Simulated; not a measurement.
# How long does CCSD(T) take for C2H4FIn?

C2H4FIn (SMILES FC[CH2][In]) has 8 atoms, and is taken here as neutral and with spin multiplicity 1. A run at the CCSD(T)/def2-SVP level (88 basis functions) needed 13 s, on 1 thread of an Arm Neoverse V1. Every run below took under a minute.

Neighbour distances: In–C 2.36 Å, C–F 1.45 Å, C–C 1.49 Å, C–H 1.10 Å. Single points, computed with an electronic-structure code. Settings: core potential. Each run used 1 thread of an Arm Neoverse V1.
- PBE0 (def2-TZVPD, 206 functions; also forces): 13 s; energy −368.47092 hartree, HOMO–LUMO gap 4.00 eV, dipole 1.17 D
- MP2 (def2-TZVPP, 199 functions; 7 frozen orbitals): 8.7 s; energy −367.64423 hartree, correlation energy −0.86943 hartree
- CCSD(T) (def2-SVP, 88 functions; 7 frozen orbitals): 13 s; energy −367.15122 hartree, correlation energy −0.59185 hartree

No ratio to PBE0/def2-TZVPD is drawn for MP2/def2-TZVPP or CCSD(T)/def2-SVP, since the runs differ in settings.

Another geometry was used too. Neighbour distances: In–C 2.41 Å, C–F 1.48 Å, C–C 1.50 Å, C–H 1.09 to 1.10 Å. Single point, computed with an electronic-structure code. Settings: def2-SVP (88 functions); no search from other starts; core potential. r²SCAN-D4 took 3.3 s on 1 thread of an Arm Neoverse V1. Result: energy −368.42121 hartree.

The CCSD(T)/def2-SVP run was launched with `dft run input.yaml --threads 1 --pin off --max-ram 2610MiB --events-out events.jsonl --progress --plain --runs-dir runs`.

Each time is the wall time of a single run on a shared host, where other jobs can slow it. The times of the program are those of a development build of December 2026. Unless noted, its times include a search for a lower state from other starts. Results belong to these settings; their convergence is not shown here.
